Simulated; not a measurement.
# The cost of calculations on C4H8AlB

C4H8AlB (SMILES B[CH2][Al]([CH3])[C]#C) has 14 atoms, and is taken here as neutral and with spin multiplicity 1. A run at the CCSD(T)/def2-SVP level (128 basis functions) finished in 9.0 s, on 2 threads of an Intel Xeon 6975P-C (Granite Rapids). Every run below took under ten seconds.

Neighbour distances include: Al–C 1.91 to 1.99 Å, C–C 1.22 Å, B–C 1.52 Å, C–H 1.08 to 1.10 Å. Single points, computed with an electronic-structure code. Each one ran with 2 threads of an Intel Xeon 6975P-C (Granite Rapids).

| Method | Basis | Energy (hartree) | Correlation energy (hartree) | HOMO–LUMO gap (eV) | Dipole (D) | Wall time | Notes |
| --- | --- | --- | --- | --- | --- | --- | --- |
| PBE0 | def2-SVPD (188 functions) | −423.91075 | – | 6.01 | 1.60 | 5.1 s | also forces |
| MP2 | def2-TZVPP (309 functions) | −423.59411 | −0.83031 | – | – | 9.3 s | 10 frozen orbitals |
| CCSD(T) | def2-SVP (128 functions) | −423.24762 | −0.77012 | – | – | 9.0 s | 10 frozen orbitals |

No ratio to PBE0/def2-SVPD is drawn for MP2/def2-TZVPP or CCSD(T)/def2-SVP, since the runs differ in settings.

Another geometry was used too. Neighbour distances include: Al–C 1.95 to 2.02 Å, C–C 1.21 Å, B–C 1.53 Å, C–H 1.06 to 1.10 Å. Single point, run with an electronic-structure code. Settings: def2-SVP (128 functions); no search from other starts. r²SCAN-D4 took 1.9 s on 2 threads of an Intel Xeon 6975P-C (Granite Rapids). Result: energy −424.10104 hartree, HOMO–LUMO gap 4.30 eV.

The CCSD(T)/def2-SVP run was launched with `dft run input.yaml --threads 2 --pin off --max-ram 5220MiB --events-out events.jsonl --progress --plain --runs-dir runs`.

Each time is the wall time of a single run on a host shared with other jobs, which makes it rough. The times of the program are those of a development build of December 2026. Unless noted, its times include a search for a lower state from other starts. Results belong to these settings; their convergence is not shown here.
